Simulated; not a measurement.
# What r²SCAN and CCSD(T) cost for C5H9NOS

C5H9NOS (SMILES CC=C(O)CC(N)=S) has 17 atoms, and is taken here as neutral and with spin multiplicity 1. A run at the CCSD(T)/def2-SVP level (161 basis functions) needed 50 s, on 2 threads of an Intel Xeon Gold 6455B (Sapphire Rapids). Every run below took under a minute.

Neighbour distances include: C–S 1.67 Å, C–O 1.35 Å, C–N 1.34 Å, C–C 1.35 to 1.52 Å. Single points, computed with an electronic-structure code. Hardware for each run: 2 threads of an Intel Xeon Gold 6455B (Sapphire Rapids).
- MP2 (def2-TZVPP, 385 functions; 12 frozen orbitals): 14 s; energy −722.99356 hartree, correlation energy −1.44796 hartree
- CCSD(T) (def2-SVP, 161 functions; 12 frozen orbitals): 50 s; energy −722.31466 hartree, correlation energy −1.27580 hartree

No ratio is drawn from the two times, since the runs differ in settings.

Another geometry was used too. Neighbour distances include: C–S 1.64 Å, C–O 1.38 Å, C–N 1.34 Å, C–C 1.33 to 1.51 Å. Single point, run with an electronic-structure code. Settings: def2-SVP (161 functions); no search from other starts. r²SCAN-D4 took 2.2 s on 2 threads of an Intel Xeon Gold 6455B (Sapphire Rapids). Result: energy −723.53508 hartree, HOMO–LUMO gap 3.50 eV.

The CCSD(T)/def2-SVP run was launched with `dft run input.yaml --threads 2 --pin off --max-ram 5220MiB --events-out events.jsonl --progress --plain --runs-dir runs`.

Each time is the wall time of a single run on a host shared with other jobs, which makes it rough. The program was a development build of December 2026, and later builds may differ in speed. Unless noted, its times include a search for a lower state from other starts. The results hold for the settings shown, and need not be converged.
